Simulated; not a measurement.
# The cost of calculations on Si31C32Sb

The system is a supercell of composition Si31C32Sb. A run at the HSE06 level (64 atoms, 1×1×1 shifted k mesh) took 33 s, on one NVIDIA GB300 GPU and 8 threads of an Arm Neoverse V2. Every run below took under a minute.

Cell: 64 atoms, edges of 8.714 Å, angles of 90°, 10.34 Å³ per atom. Single point with forces, populations and analysis of states, computed with an electronic-structure code. Settings: plane waves to 420 eV with PAW; a 1×1×1 shifted k mesh; spin-polarised; symmetry off. HSE06 took 33 s on one NVIDIA GB300 GPU and 8 threads of an Arm Neoverse V2. Result: largest force 0.165 eV/Å.

At one k point in this cell, the results of HSE06 may be off.

Starting cell: 64 atoms, edges of 8.714 Å, angles of 90°, 10.34 Å³ per atom. Its atoms' positions may differ from those above. Relaxation of the atoms, run with an electronic-structure code. Further output: populations. Settings: plane waves to 420 eV with PAW; a 1×1×1 shifted k mesh; spin-polarised; symmetry off. PBEsol took 6.9 s on one NVIDIA GB300 GPU and 8 threads of an Arm Neoverse V2. Result: gap 0.11 eV, net moment 1.00 μB.

Each time is the wall time of a single run on a shared host, where other jobs can slow it. Other jobs may have used the GPU too. The times of the program are those of a development build of December 2026. With spin, its times can include a search for a lower state. Gaps lie between the cell's highest filled and lowest empty level on the k mesh. The 1×1×1 mesh is coarse, and a denser one would cost more. Some runs may not have reached the lowest state. The results hold for the settings shown, and need not be converged.
